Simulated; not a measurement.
# CH5BFSi at 3 levels of theory: results, times and hardware

CH5BFSi (SMILES C[SiH]BF) has 9 atoms, and is taken here as neutral and with spin multiplicity 2. A run at the CCSD(T)/def2-SVP level (85 basis functions) took 10 s, on 2 threads of an Arm Neoverse V1. Every run below took under a minute.

Neighbour distances include: Si–C 1.88 Å, B–Si 1.96 Å, B–F 1.33 Å, Si–H 1.49 Å. Single points, run with an electronic-structure code. Settings: unrestricted. Hardware for each run: 2 threads of an Arm Neoverse V1.

| Method | Basis | Energy (hartree) | Correlation energy (hartree) | Wall time | Notes |
| --- | --- | --- | --- | --- | --- |
| MP2 | def2-TZVPP (205 functions) | −454.55300 | −0.63008 | 4.5 s | 8 frozen orbitals |
| CCSD(T) | def2-SVP (85 functions) | −454.17735 | −0.55467 | 10 s | 8 frozen orbitals |

No cost ratio is given, since the runs differ in settings.

Another geometry was used too. Neighbour distances include: Si–C 1.90 Å, B–Si 1.89 Å, B–F 1.35 Å, Si–H 1.47 Å. Single point, computed with an electronic-structure code. Settings: def2-SVP (85 functions); unrestricted; no search from other starts. r²SCAN-D4 took 2.2 s on 2 threads of an Arm Neoverse V1. Result: energy −454.96559 hartree.

The CCSD(T)/def2-SVP run was launched with `dft run input.yaml --threads 2 --pin off --max-ram 4350MiB --events-out events.jsonl --progress --plain --runs-dir runs`.

Each time is the wall time of a single run on a host shared with other jobs, which makes it rough. The program was a development build of December 2026, and later builds may differ in speed. Unless noted, its times include a search for a lower state from other starts. The results hold for the settings shown, and need not be converged.
